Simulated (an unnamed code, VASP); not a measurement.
The cost of calculations on Pd2Zn

The system is a crystal of composition Pd2Zn. A run at the r²SCAN-D4 level (6 atoms, 8×8×3 k mesh) needed 3.9 min in VASP, with 1 MPI rank on an Intel Xeon.

Starting cell: 6 atoms, space group P4/mmm, edges of 2.916, 2.916 and 10.391 Å, angles of 90°, 14.72 Å³ per atom. Relaxation of cell and atoms, computed with the unnamed code. Further output: fields on a grid. Settings: plane waves to 420 eV with PAW; a 12×12×4 k mesh; no spin polarisation; PBE. Result: relaxed volume 14.73 Å³/atom, no gap.

Another cell: 6 atoms, space group P4/mmm, edges of 2.871, 2.871 and 10.223 Å, angles of 90°, 14.04 Å³ per atom. Single point with forces, stress and fields on a grid, computed with VASP 6.6.1. Settings: plane waves to 550 eV with PAW (Pd, Zn); an 8×8×3 k mesh; no spin polarisation. r²SCAN-D4 took 3.9 min with 1 MPI rank on an Intel Xeon. Result: no gap, pressure 2.1 GPa, largest force 0.050 eV/Å.

The time of r²SCAN-D4 includes a first step with PBE, which took 74 s.

Each step of the r²SCAN-D4 run was launched with:
    mpirun -np 1 vasp_std > vasp.out

Times are wall-clock times, each measured once on a host shared with other jobs, which makes it rough. The unnamed code was a development build of December 2026. The results hold for the settings shown, and need not be converged.
